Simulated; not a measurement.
# What PBE and r²SCAN cost for BaZnO3

The system is a crystal of composition BaZnO3. A run at the r²SCAN level (5 atoms, 10×10×10 k mesh) finished in 4.6 s, on 1 thread of an AMD EPYC 9R45 (Zen 5).

Cell: 5 atoms, space group Pm-3m, edges of 4.115 Å, angles of 90°, 13.94 Å³ per atom. Single points with forces and stress, computed with an electronic-structure code. Settings: a 10×10×10 k mesh; no spin polarisation. Each one ran with 1 thread of an AMD EPYC 9R45 (Zen 5).
- PBE (plane waves to 420 eV with PAW): 1.7 s; no gap, pressure −3.6 GPa
- r²SCAN (plane waves to 500 eV with PAW): 4.6 s; no gap, pressure −7.6 GPa

No cost ratio is given, since the runs differ in settings.

The r²SCAN run was launched with `dft run input.yaml --threads 1 --pin off --max-ram 2560MiB --backend cpu --events-out ev --progress --plain --runs-dir out`.

Times are wall-clock times, each measured once on a host shared with other jobs, which makes it rough. The program was a development build of December 2026, and later builds may differ in speed. The results hold for the settings shown, and need not be converged.
